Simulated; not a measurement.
# C4H5ClS: results and run times by method

C4H5ClS (SMILES C=CC(Cl)=CS) has 11 atoms, and is taken here as neutral and with spin multiplicity 1. A run at the CCSD(T)/def2-SVP level (117 basis functions) finished in 19 s, on 2 threads of an Intel Xeon Platinum 8259CL (Cascade Lake). Every run below took under a minute.

Neighbour distances include: C–Cl 1.76 Å, C–S 1.74 Å, C–C 1.35 to 1.45 Å, S–H 1.37 Å. Single points, computed with an electronic-structure code. Each run used 2 threads of an Intel Xeon Platinum 8259CL (Cascade Lake).
- MP2 (def2-TZVPP, 278 functions; 14 frozen orbitals): 17 s; energy −1012.45791 hartree, correlation energy −1.01404 hartree
- CCSD(T) (def2-SVP, 117 functions; 14 frozen orbitals): 19 s; energy −1011.86746 hartree, correlation energy −0.89171 hartree

No cost ratio is given, since the runs differ in settings.

Another geometry was used too. Neighbour distances include: C–Cl 1.74 Å, C–S 1.74 Å, C–C 1.33 to 1.44 Å, S–H 1.33 Å. Single point, run with an electronic-structure code. Settings: def2-SVP (117 functions); no search from other starts. r²SCAN-D4 took 3.3 s on 2 threads of an Intel Xeon Platinum 8259CL (Cascade Lake). Result: energy −1013.25498 hartree, HOMO–LUMO gap 3.64 eV.

The CCSD(T)/def2-SVP run was launched with `dft run input.yaml --threads 2 --pin off --max-ram 5220MiB --events-out events.jsonl --progress --plain --runs-dir runs`.

Times are wall-clock times, each measured once on a shared host, where other jobs can slow it. The times of the program are those of a development build of December 2026. Unless noted, its times include a search for a lower state from other starts. Results belong to these settings; their convergence is not shown here.
